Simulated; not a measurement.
# What PBE and r²SCAN cost for TlInSb2

The system is a crystal of composition TlInSb2. A relaxation of cell and atoms at the r²SCAN level (4 atoms, 12×12×12 k mesh) needed 18 min, on 1 thread of an Intel Xeon at 2.5 GHz (Skylake/Cascade Lake).

Starting cell: 4 atoms, space group R3m, edges of 8.104 Å, angles of 33.6°, 36.34 Å³ per atom. Relaxation of cell and atoms, run with an electronic-structure code. Settings: plane waves to 500 eV with PAW; a 12×12×12 k mesh; no spin polarisation. r²SCAN took 18 min on 1 thread of an Intel Xeon at 2.5 GHz (Skylake/Cascade Lake). Result: relaxed volume 36.34 Å³/atom, no gap.

Starting cell: 4 atoms, space group R3m, edges of 8.211 Å, angles of 33.6°, 37.85 Å³ per atom. Relaxation of cell and atoms, computed with an electronic-structure code. Settings: plane waves to 420 eV with PAW; a 12×12×12 k mesh; no spin polarisation. PBE took 8.0 min on 1 thread of an Arm Neoverse V1. Result: relaxed volume 37.81 Å³/atom, no gap.

The r²SCAN run was launched with `dft run input.yaml --threads 1 --pin off --max-ram 2560MiB --backend cpu --events-out ev --progress --plain --runs-dir out`.

Each time is the wall time of a single run on a host shared with other jobs, which makes it rough. The program was a development build of December 2026, and later builds may differ in speed. Results belong to these settings; their convergence is not shown here.
